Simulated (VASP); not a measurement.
# Timings for HfCl2: PBE, HSE06 and more

The system is a slab of composition HfCl2. A run at the HSE06-D3(BJ) level (3 atoms, 9×9×1 k mesh) took 26 min in VASP, with 4 MPI ranks on an Intel Xeon Platinum 8488C (Sapphire Rapids).

Cell: 3 atoms, edges of 3.318, 3.318 and 32.000 Å, angles of 90°, 90° and 120°. Single points with forces and stress, computed with VASP 6.6.1. Settings: a 9×9×1 k mesh; no spin polarisation.

| Method | Basis | Gap (eV) | Largest force (eV/Å) | Wall time | Hardware | Notes |
| --- | --- | --- | --- | --- | --- | --- |
| PBE-D3(BJ) | PAW (Cl, Hf_pv), 400 eV | 0.96 | 0.072 | 66 s | 1 MPI rank, Intel Xeon Platinum 8488C (Sapphire Rapids) | also fields on a grid |
| r²SCAN | PAW (Cl, Hf_pv), 440 eV | 1.20 | 0.153 | 4.6 min | 1 MPI rank, Intel Xeon | also fields on a grid |
| HSE06-D3(BJ) | PAW (Cl, Hf_pv), 400 eV | 1.57 | 0.329 | 26 min | 4 MPI ranks, Intel Xeon Platinum 8488C (Sapphire Rapids) |  |

No ratio to PBE-D3(BJ) is drawn for r²SCAN or HSE06-D3(BJ), since the runs differ in hardware and settings. From PBE-D3(BJ) to HSE06-D3(BJ) the gap goes from 0.96 to 1.57 eV. The times of r²SCAN and HSE06-D3(BJ) include a first step with PBE, which took 47 s and 21 s.

Each step of the HSE06-D3(BJ) run was launched with `mpirun -np 4 vasp_std > vasp.out`.

Times are wall-clock times, each measured once on a shared host, where other jobs can slow it. Gaps lie between the cell's highest filled and lowest empty level on the k mesh. The results hold for the settings shown, and need not be converged.
